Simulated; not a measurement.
How long does r²SCAN take for Sn2SiH2Cl?

Sn2SiH2Cl has 6 atoms, and is taken here with a charge of −1 and with spin multiplicity 1. A run at the r²SCAN-D4/def2-SVPD level (131 basis functions) needed 1.5 s, on 2 threads of an Intel Xeon 6975P-C (Granite Rapids). Every run below took under ten seconds.

Neighbour distances: Sn–Sn 3.05 Å, Sn–Cl 2.48 Å, Sn–Si 2.33 to 3.09 Å, Si–H 1.46 Å. No bond of normal length joins Sn2SiHCl and H, which come within 2.24 Å. Single points, computed with an electronic-structure code. Each one ran with 2 threads of an Intel Xeon 6975P-C (Granite Rapids).

Method     Basis                      Energy (hartree)  HOMO–LUMO gap (eV)  Wall time  Notes
r²SCAN-D4  def2-SVPD (131 functions)  −1179.45697       2.39                1.5 s      no search from other starts; core potential
HF         STO-3G (74 functions)      −12667.72853      –                   1.0 s

No ratio is drawn from the two times, since the runs differ in settings.

The r²SCAN-D4/def2-SVPD run was launched with:
    dft run input.yaml --threads 2 --pin off --max-ram 4350MiB --events-out events.jsonl --progress --plain --runs-dir runs

Each time is the wall time of a single run on a host shared with other jobs, which makes it rough. The program was a development build of December 2026, and later builds may differ in speed. Unless noted, its times include a search for a lower state from other starts. The results hold for the settings shown, and need not be converged.
